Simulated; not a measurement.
# BSi12O24 at 3 levels of theory: results, times and hardware

The system is a supercell of composition BSi12O24 with a charge of +2 per cell. A run at the HSE06 level (37 atoms, 1×1×1 shifted k mesh) needed 54 s, on one NVIDIA H100 GPU and 2 threads of an AMD EPYC 7R13 (Zen 3), building on an earlier run. Every run below took under a minute.

Cell: 37 atoms, edges of 7.453, 7.453 and 10.037 Å, angles of 70.3°, 70.3° and 71.3°, 12.99 Å³ per atom. Single points with forces, computed with an electronic-structure code. Settings: a 1×1×1 shifted k mesh; spin-polarised; total moment held. Each run used one NVIDIA H100 GPU and 2 threads of an AMD EPYC 7R13 (Zen 3).
- PBE (plane waves to 550 eV with PAW): 31 s; gap 2.07 eV, largest force 0.039 eV/Å, net moment 1.00 μB
- r²SCAN (plane waves to 500 eV with PAW): 31 s; gap 2.88 eV, largest force 0.361 eV/Å, net moment 1.00 μB
- HSE06 (plane waves to 420 eV with PAW; started from an earlier run; also populations, field gradients and analysis of states): 54 s; gap 3.63 eV, largest force 0.469 eV/Å, net moment 1.00 μB

No ratio to PBE is drawn for r²SCAN or HSE06, since the runs differ in settings.

Times are wall-clock times, each measured once on a shared host, where other jobs can slow it. Other jobs may have used the GPU too. The program was a development build of December 2026, and later builds may differ in speed. With spin, its times can include a search for a lower state. Gaps lie between the cell's highest filled and lowest empty level on the k mesh. The 1×1×1 mesh is coarse, and a denser one would cost more. The results hold for the settings shown, and need not be converged.
